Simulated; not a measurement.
# How long does CCSD(T) take for C4H7BN2?

C4H7BN2 (SMILES Bc1c[nH]cc1N) has 14 atoms, and is taken here as neutral and with spin multiplicity 1. A run at the CCSD(T)/def2-SVP level (133 basis functions) took 43 s, on 2 threads of an Arm Neoverse V2. Every run below took under a minute.

Neighbour distances include: C–N 1.34 to 1.39 Å, C–C 1.39 to 1.46 Å, B–C 1.51 Å, N–H 1.01 Å. Single points, computed with an electronic-structure code. Each one ran with 2 threads of an Arm Neoverse V2.

| Method | Basis | Energy (hartree) | Correlation energy (hartree) | Wall time | Notes |
| --- | --- | --- | --- | --- | --- |
| MP2 | def2-TZVPP (315 functions) | −290.36388 | −1.15105 | 16 s | 7 frozen orbitals |
| CCSD(T) | def2-SVP (133 functions) | −289.91880 | −1.02674 | 43 s | 7 frozen orbitals |

No cost ratio is given, since the runs differ in settings.

Another geometry was used too. Neighbour distances include: C–N 1.34 to 1.38 Å, C–C 1.37 to 1.44 Å, B–C 1.51 Å, N–H 1.01 Å. Single point, computed with an electronic-structure code. Settings: def2-SVP (133 functions); no search from other starts. r²SCAN-D4 took 3.6 s on 2 threads of an Arm Neoverse V2. Result: energy −290.58841 hartree, HOMO–LUMO gap 2.93 eV.

The CCSD(T)/def2-SVP run was launched with `dft run input.yaml --threads 2 --pin off --max-ram 5220MiB --events-out events.jsonl --progress --plain --runs-dir runs`.

Times are wall-clock times, each measured once on a host shared with other jobs, which makes it rough. The times of the program are those of a development build of December 2026. Unless noted, its times include a search for a lower state from other starts. Results belong to these settings; their convergence is not shown here.
